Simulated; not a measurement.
# Timings for TiSn32O64: PBE, HSE06 and more

The system is a supercell of composition TiSn32O64 with a charge of +2 per cell. A run at the HSE06 level (97 atoms, 1×1×1 k mesh) took 18 s, on one NVIDIA H100 GPU and 4 threads of an AMD EPYC 7R13 (Zen 3), building on an earlier run. Every run below took under a minute.

Cell: 97 atoms, edges of 11.626, 11.626 and 13.654 Å, angles of 54°, 54° and 71.9°, 12.45 Å³ per atom. Single points with forces, run with an electronic-structure code. Settings: a 1×1×1 k mesh; no spin polarisation. Each run used one NVIDIA H100 GPU and 4 threads of an AMD EPYC 7R13 (Zen 3).
- PBE (plane waves to 420 eV with PAW (an earlier set); started from an earlier run): 4.8 s; gap 1.49 eV, largest force 0.021 eV/Å
- r²SCAN (plane waves to 500 eV with PAW (an earlier set)): 6.5 s; gap 1.24 eV, largest force 0.205 eV/Å
- HSE06 (plane waves to 420 eV with PAW (an earlier set); started from an earlier run; also populations and analysis of states): 18 s; gap 1.75 eV, largest force 0.510 eV/Å

No ratio to PBE is drawn for r²SCAN or HSE06, since the runs differ in settings. From PBE to HSE06 the gap goes from 1.49 to 1.75 eV. At one k point in this cell, the results of HSE06 may be off.

Each time is the wall time of a single run on a host shared with other jobs, which makes it rough. Other jobs may have used the GPU too. The program was a development build of December 2026, and later builds may differ in speed. Gaps lie between the cell's highest filled and lowest empty level on the k mesh. Results belong to these settings; their convergence is not shown here.
